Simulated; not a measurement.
# ZrGa46O72 at 2 levels of theory: results, times and hardware

The system is a supercell of composition ZrGa46O72 with a charge of +1 per cell. A run at the HSE06 level (119 atoms, 1×1×1 shifted k mesh) finished in 3.1 min, on one NVIDIA GB300 GPU and 8 threads of an Arm Neoverse V2. Every run below took under five minutes.

Cell: 119 atoms, edges of 12.277, 9.142 and 11.621 Å, angles of 90°, 103.7° and 90°, 10.65 Å³ per atom. Single point with forces, populations and analysis of states, run with an electronic-structure code. Settings: plane waves to 420 eV with PAW; a 1×1×1 shifted k mesh; spin-polarised; symmetry off. HSE06 took 3.1 min on one NVIDIA GB300 GPU and 8 threads of an Arm Neoverse V2. Result: gap 1.91 eV, largest force 1.308 eV/Å, net moment 3.00 μB.

The forces show that the atoms are well away from equilibrium.

Starting cell: 119 atoms, edges of 12.277, 9.142 and 11.621 Å, angles of 90°, 103.7° and 90°, 10.65 Å³ per atom. Its atoms' positions may differ from those above. Relaxation of the atoms, run with an electronic-structure code. Further output: populations. Settings: plane waves to 420 eV with PAW; a 1×1×1 shifted k mesh; spin-polarised; symmetry off. PBEsol took 75 s on one NVIDIA GB300 GPU and 8 threads of an Arm Neoverse V2. Result: gap 0.31 eV, net moment 3.00 μB.

The HSE06 run was launched with `dft run in.yaml --threads 8 --pin off --max-ram 118750MiB --runs-dir r --events-out ev --progress --plain --backend cuda --devices 0,`.

Times are wall-clock times, each measured once on a shared host, where other jobs can slow it. Other jobs may have used the GPU too. The program was a development build of December 2026, and later builds may differ in speed. With spin, its times can include a search for a lower state. Gaps lie between the cell's highest filled and lowest empty level on the k mesh. Results belong to these settings; their convergence is not shown here.
